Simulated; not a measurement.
# C4H8FNSi: results and run times by method

C4H8FNSi (SMILES FC1=CC[SiH2]NC1) has 15 atoms, and is taken here as neutral and with spin multiplicity 1. A run at the CCSD(T)/def2-SVP level (142 basis functions) needed 24 s, on 4 threads of an Arm Neoverse V1. Every run below took under a minute.

Neighbour distances include: Si–N 1.73 Å, Si–C 1.88 Å, C–F 1.34 Å, C–N 1.44 Å. Single points, run with an electronic-structure code. Each run used 4 threads of an Arm Neoverse V1.

| Method | Basis | Energy (hartree) | Correlation energy (hartree) | Wall time | Notes |
| --- | --- | --- | --- | --- | --- |
| MP2 | def2-TZVPP (340 functions) | −600.31385 | −1.22679 | 8.1 s | 11 frozen orbitals |
| CCSD(T) | def2-SVP (142 functions) | −599.69711 | −1.07509 | 24 s | 11 frozen orbitals |

No cost ratio is given, since the runs differ in settings.

Another geometry was used too. Neighbour distances include: Si–N 1.73 Å, Si–C 1.91 Å, C–F 1.36 Å, C–N 1.45 Å. Single point, computed with an electronic-structure code. Settings: def2-SVP (142 functions); no search from other starts. r²SCAN-D4 took 2.0 s on 4 threads of an Arm Neoverse V1. Result: energy −600.79992 hartree.

The CCSD(T)/def2-SVP run was launched with `dft run input.yaml --threads 4 --pin off --max-ram 7830MiB --events-out events.jsonl --progress --plain --runs-dir runs`.

Each time is the wall time of a single run on a host shared with other jobs, which makes it rough. The program was a development build of December 2026, and later builds may differ in speed. Unless noted, its times include a search for a lower state from other starts. Results belong to these settings; their convergence is not shown here.
